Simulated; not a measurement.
# How long does r²SCAN take for B2H4O2F2?

B2H4O2F2 (SMILES [OH+]=[B-](F)[OH+][BH2-]F) has 10 atoms, and is taken here as neutral and with spin multiplicity 1. A run at the r²SCAN-D4/def2-SVP level (104 basis functions) needed 1.9 s, on 2 threads of an Arm Neoverse V2. Every run below took under ten seconds.

Neighbour distances: B–F 1.33 to 1.36 Å, B–O 1.32 to 1.72 Å, O–H 0.96 Å, B–H 1.19 Å. Single points, run with an electronic-structure code. Hardware for each run: 2 threads of an Arm Neoverse V2.
- r²SCAN-D4 (def2-SVP, 104 functions; no search from other starts): 1.9 s; energy −401.94667 hartree, HOMO–LUMO gap 7.24 eV
- HF (STO-3G, 34 functions): 0.14 s; energy −395.04716 hartree

No cost ratio is given, since the runs differ in settings.

The r²SCAN-D4/def2-SVP run was launched with `dft run input.yaml --threads 2 --pin off --max-ram 5220MiB --events-out events.jsonl --progress --plain --runs-dir runs`.

Times are wall-clock times, each measured once on a shared host, where other jobs can slow it. The times of the program are those of a development build of December 2026. Unless noted, its times include a search for a lower state from other starts. Results belong to these settings; their convergence is not shown here.
